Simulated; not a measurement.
# Timings for C2H7BO2Si: revPBE0 and r²SCAN

C2H7BO2Si has 13 atoms, and is taken here with a charge of +1 and with spin multiplicity 2. A run at the r²SCAN+rVV10/def2-mTZVPP level (167 basis functions) needed 18 s, on 4 threads of an Arm Neoverse V2. Every run below took under a minute.

Neighbour distances include: Si–O 1.68 Å, Si–C 1.82 Å, B–Si 2.03 Å, C–O 1.45 Å. Single points with forces, run with an electronic-structure code. Settings: unrestricted. Hardware for each run: 4 threads of an Arm Neoverse V2.
- r²SCAN+rVV10 (def2-mTZVPP, 167 functions): 18 s; energy −544.76543 hartree
- revPBE0 (STO-3G, 41 functions): 3.5 s; energy −538.18798 hartree

No cost ratio is given, since the runs differ in settings.

The r²SCAN+rVV10/def2-mTZVPP run was launched with `dft run in.yaml --threads 4 --pin off --events-out ev --progress --plain --max-ram 10444MiB`.

Times are wall-clock times, each measured once on a host shared with other jobs, which makes it rough. The times of the program are those of a development build of December 2026. Unless noted, its times include a search for a lower state from other starts. The results hold for the settings shown, and need not be converged.
